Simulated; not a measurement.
# How long does HSE06 take for Ga10SnO18?

The system is a supercell of composition Ga10SnO18 with a charge of −2 per cell. A run at the HSE06 level (29 atoms, 1×1×1 shifted k mesh) finished in 33 s, on 8 threads of an Arm Neoverse V1. Every run below took under a minute.

Cell: 29 atoms, edges of 9.250, 5.877 and 6.416 Å, angles of 103.3°, 103.9° and 90°, 11.34 Å³ per atom. Single points with forces, run with an electronic-structure code. Settings: no spin polarisation. Each one ran with 8 threads of an Arm Neoverse V1.
- LDA (plane waves to 420 eV with PAW (an earlier set); 1×1×1 shifted mesh): 2.5 s; gap 3.51 eV, largest force 0.677 eV/Å
- PBE (plane waves to 420 eV with PAW (an earlier set); 2×2×2 shifted mesh): 6.7 s; gap 2.99 eV, largest force 0.052 eV/Å
- r²SCAN (plane waves to 500 eV with PAW (an earlier set); 1×1×1 shifted mesh): 4.9 s; gap 4.21 eV, largest force 0.496 eV/Å
- HSE06 (plane waves to 420 eV with PAW (an earlier set); 1×1×1 shifted mesh): 33 s; gap 5.45 eV, largest force 0.629 eV/Å

At the same numerical settings on the same kind of machine, HSE06 took about 13 times as long as LDA. No ratio to LDA is drawn for r²SCAN, since the runs differ in settings. From LDA to HSE06 the gap goes from 3.51 to 5.45 eV. At one k point in this cell, the results of HSE06 may be off.

The HSE06 run was launched with `dft run input.yaml --threads 8 --pin off --max-ram 18841MiB --backend cpu --events-out ev --progress --plain --runs-dir out`.

Times are wall-clock times, each measured once on a shared host, where other jobs can slow it. The times of the program are those of a development build of December 2026. Gaps lie between the cell's highest filled and lowest empty level on the k mesh. The 1×1×1 mesh is coarse, and a denser one would cost more. Results belong to these settings; their convergence is not shown here.
